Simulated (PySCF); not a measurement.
# The cost of calculations on C4H9S

C4H9S (SMILES CC=[S+]CC) has 14 atoms, and is taken here with a charge of +1 and with spin multiplicity 1. A run at the HSE06/def2-TZVP level (215 basis functions) finished in 25 s in PySCF, on 1 thread of an Arm Neoverse V1. Every run below took under a minute.

Neighbour distances: C–S 1.63 to 1.82 Å, C–C 1.46 to 1.52 Å, C–H 1.10 to 1.11 Å. Single points, run with PySCF 2.14.0 (with in-house routines). Settings: def2-TZVP (215 functions); density fitting. Each run used 1 thread of an Arm Neoverse V1.

| Method | Energy (hartree) | HOMO–LUMO gap (eV) | Wall time |
| --- | --- | --- | --- |
| HSE06 | −555.51631 | 5.37 | 25 s |
| ωB97X-D3(BJ) | −555.92665 | 10.65 | 12 s |

Times are wall-clock times, each measured once on a host shared with other jobs, which makes it rough. Results belong to these settings; their convergence is not shown here.
